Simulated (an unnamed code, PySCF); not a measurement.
# C3H5F3O2S at 3 levels of theory: results, times and hardware

C3H5F3O2S (SMILES CC(F)S(=O)(=O)C(F)F) has 14 atoms, and is taken here as neutral and with spin multiplicity 1.

Neighbour distances include: S–O 1.43 Å, C–S 1.85 to 1.89 Å, C–F 1.33 to 1.37 Å, C–C 1.50 Å. Single points, computed with the unnamed code. Each run used 4 threads of an Arm Neoverse V1.
- r²SCAN-D4 (def2-SVP, 155 functions; no search from other starts): 2.6 s; energy −964.55746 hartree
- HF (STO-3G, 54 functions): 0.28 s; energy −949.68516 hartree

No ratio is drawn from the two times, since the runs differ in settings.

Another geometry was used too. Neighbour distances include: S–O 1.43 Å, C–S 1.86 to 1.89 Å, C–F 1.34 to 1.36 Å, C–C 1.50 Å. NMR calculation, computed with PySCF 2.14.0 (with in-house routines). Settings: pcSseg-1 (185 functions); density fitting; PBE0. Result: mean C shielding 102.9 ppm, mean H shielding 28.20 ppm, HOMO–LUMO gap 8.63 eV.

The r²SCAN-D4/def2-SVP run was launched with `dft run input.yaml --threads 4 --pin off --max-ram 7830MiB --events-out events.jsonl --progress --plain --runs-dir runs`.

Each time is the wall time of a single run on a host shared with other jobs, which makes it rough. The times of the unnamed code are those of a development build of December 2026. Unless noted, its times include a search for a lower state from other starts. The results hold for the settings shown, and need not be converged.
